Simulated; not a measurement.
C5H6GeN2: results and run times by method

C5H6GeN2 (SMILES C#Cn1ncc[c]1[GeH3]) has 14 atoms, and is taken here as neutral and with spin multiplicity 1. A run at the r²SCAN-D4/def2-SVP level (160 basis functions) needed 3.9 s, on 2 threads of an Arm Neoverse V2.

Neighbour distances include: Ge–C 1.93 Å, N–N 1.33 Å, C–N 1.31 to 1.37 Å, C–C 1.20 to 1.40 Å. Single points, run with an electronic-structure code. Each one ran with 2 threads of an Arm Neoverse V2.

Method     Basis                     Energy (hartree)  HOMO–LUMO gap (eV)  Wall time  Notes
r²SCAN-D4  def2-SVP (160 functions)  −2379.86462       4.85                3.9 s      no search from other starts
HF         STO-3G (59 functions)     −2349.64083       –                   0.48 s

No cost ratio is given, since the runs differ in settings.

The r²SCAN-D4/def2-SVP run was launched with:
    dft run input.yaml --threads 2 --pin off --max-ram 5220MiB --events-out events.jsonl --progress --plain --runs-dir runs

Each time is the wall time of a single run on a host shared with other jobs, which makes it rough. The times of the program are those of a development build of December 2026. Unless noted, its times include a search for a lower state from other starts. The results hold for the settings shown, and need not be converged.
